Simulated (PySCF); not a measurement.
The cost of calculations on C8H9B

C8H9B (SMILES BC1=CC2C=CC3C1C23) has 18 atoms, and is taken here as neutral and with spin multiplicity 1. An NMR calculation at the PBE0/pcseg-1 level (171 basis functions) needed 24 s in PySCF, on 1 thread of an Intel Xeon Platinum 8375C (Ice Lake).

Neighbour distances: C–C 1.35 to 1.58 Å, B–C 1.53 Å, C–H 1.09 to 1.10 Å, B–H 1.21 Å. NMR calculations, computed with PySCF 2.14.0 (with in-house routines). Settings: density fitting. Hardware for each run: 1 thread of an Intel Xeon Platinum 8375C (Ice Lake).

Method  Basis                     Mean C shielding (ppm)  Mean H shielding (ppm)  HOMO–LUMO gap (eV)  Wall time
BP86    pcSseg-1 (198 functions)  79.9                    26.39                   3.13                53 s
PBE0    pcseg-1 (171 functions)   94.9                    26.53                   5.04                24 s

No cost ratio is given, since the runs differ in settings.

Times are wall-clock times, each measured once on a shared host, where other jobs can slow it. Results belong to these settings; their convergence is not shown here.
